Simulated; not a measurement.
What PBE and CCSD(T) cost for Sr3S4

Sr3S4 has 7 atoms, and is taken here as neutral and with spin multiplicity 1. A run at the CCSD(T)/def2-SVP level (141 basis functions) needed 22 s, on 4 threads of an Intel Xeon Platinum 8581C (Emerald Rapids), building on an earlier run. Every run below took under a minute.

Neighbour distances: Sr–Sr 3.75 to 3.82 Å, Sr–S 2.62 to 2.99 Å, S–S 2.21 Å. Single points, run with an electronic-structure code. Settings: no search from other starts; core potential; started from an earlier run. Each run used 4 threads of an Intel Xeon Platinum 8581C (Emerald Rapids).

Method     Basis                      Energy (hartree)  Correlation energy (hartree)  HOMO–LUMO gap (eV)  Dipole (D)  Wall time  Notes
BLYP-D4    def2-TZVP (247 functions)  −1685.23778       –                             1.68                –           3.3 s
PBE-D4     def2-TZVP (247 functions)  −1684.66191       –                             1.87                10.39       4.0 s      also forces
r²SCAN-D4  def2-TZVP (247 functions)  −1685.27796       –                             2.51                –           6.5 s
BHLYP-D4   def2-TZVP (247 functions)  −1685.16562       –                             4.44                –           6.0 s
PBE0-D4    def2-TZVP (247 functions)  −1684.76829       –                             3.32                –           6.5 s
ωB97M-V    def2-TZVP (247 functions)  −1685.06467       –                             6.01                –           14 s
MP2        def2-TZVP (247 functions)  −1682.79963       −1.18979                      –                   –           5.5 s      20 frozen orbitals
CCSD(T)    def2-SVP (141 functions)   −1681.88276       −0.82659                      –                   –           22 s       20 frozen orbitals

No ratio to PBE-D4/def2-TZVP is drawn for the higher levels, since the runs differ in settings.

The CCSD(T)/def2-SVP run was launched with:
    dft run in.yaml --threads 4 --pin off --events-out ev --progress --plain --max-ram 4787MiB

Each time is the wall time of a single run on a host shared with other jobs, which makes it rough. The program was a development build of December 2026, and later builds may differ in speed. Results belong to these settings; their convergence is not shown here.
